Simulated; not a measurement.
# What HF and r²SCAN cost for AlB2NH3

AlB2NH3 (SMILES B=N[BH][AlH]) has 7 atoms, and is taken here as neutral and with spin multiplicity 2. A run at the r²SCAN-D4/def2-SVP level (75 basis functions) took 4.5 s, on 1 thread of an Arm Neoverse V1. Every run below took under ten seconds.

Neighbour distances: Al–B 1.99 Å, B–N 1.26 to 1.40 Å, Al–H 1.62 Å, B–H 1.14 to 1.19 Å. Single points, run with an electronic-structure code. Settings: unrestricted. Hardware for each run: 1 thread of an Arm Neoverse V1.
- r²SCAN-D4 (def2-SVP, 75 functions; no search from other starts): 4.5 s; energy −348.38075 hartree
- HF (STO-3G, 27 functions): 0.18 s; energy −343.16902 hartree

No cost ratio is given, since the runs differ in settings.

The r²SCAN-D4/def2-SVP run was launched with `dft run input.yaml --threads 1 --pin off --max-ram 2610MiB --events-out events.jsonl --progress --plain --runs-dir runs`.

Times are wall-clock times, each measured once on a host shared with other jobs, which makes it rough. The times of the program are those of a development build of December 2026. Unless noted, its times include a search for a lower state from other starts. The results hold for the settings shown, and need not be converged.
